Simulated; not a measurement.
How long does CCSD(T) take for BSiH4Cl3?

BSiH4Cl3 has 9 atoms, and is taken here as neutral and with spin multiplicity 1. A run at the CCSD(T)/def2-TZVPP level (255 basis functions) needed 68 s, on 8 threads of an Arm Neoverse V2. Every run below took under five minutes.

Neighbour distances include: Si–Cl 2.06 Å, B–Cl 1.74 Å, B–Si 2.02 Å, Si–H 1.48 Å. No bond of normal length joins BSiH2Cl3 and H2, which come within 2.93 Å. The geometry need not be a minimum. Single points, run with an electronic-structure code. Hardware for each run: 8 threads of an Arm Neoverse V2.

Method     Basis                       Energy (hartree)  Correlation energy (hartree)  HOMO–LUMO gap (eV)  Wall time  Notes
LDA        def2-TZVPP (255 functions)  −1691.55746       –                             –                   0.75 s
PBE-D4     def2-TZVPP (255 functions)  −1696.74531       –                             –                   1.1 s
B97M-V     def2-TZVPP (255 functions)  −1697.08112       –                             –                   5.5 s
r²SCAN-D4  def2-TZVPP (255 functions)  −1697.36697       –                             –                   2.5 s
HF         STO-3G (45 functions)       −1676.13294       –                             –                   0.10 s
B3LYP-D4   def2-TZVPP (255 functions)  −1697.58737       –                             –                   1.6 s
PBE0-D4    def2-TZVPP (255 functions)  −1696.89246       –                             5.84                2.0 s
ωB97M-V    def2-TZVPP (255 functions)  −1697.38887       –                             –                   4.9 s
B2PLYP     def2-TZVPP (255 functions)  −1696.95938       –                             –                   3.0 s      21 frozen orbitals
MP2        def2-QZVPP (457 functions)  −1695.53206       −0.88891                      –                   9.5 s      21 frozen orbitals
RPA@PBE    def2-TZVPP (255 functions)  −1695.92709       −1.39787                      –                   2.5 s      21 frozen orbitals
CCSD(T)    def2-TZVPP (255 functions)  −1695.51771       −0.92291                      –                   68 s       21 frozen orbitals

On like hardware and at like settings, B2PLYP/def2-TZVPP took about 2.6 times as long as PBE-D4/def2-TZVPP, RPA@PBE/def2-TZVPP about 2.2 times and CCSD(T)/def2-TZVPP about 59 times. No ratio to PBE-D4/def2-TZVPP is drawn for MP2/def2-QZVPP, since the runs differ in settings.

The CCSD(T)/def2-TZVPP run was launched with:
    dft run in.yaml --threads 8 --pin off --events-out ev --progress --plain --max-ram 19148MiB

Times are wall-clock times, each measured once on a shared host, where other jobs can slow it. The times of the program are those of a development build of December 2026. Unless noted, its times include a search for a lower state from other starts. The results hold for the settings shown, and need not be converged.
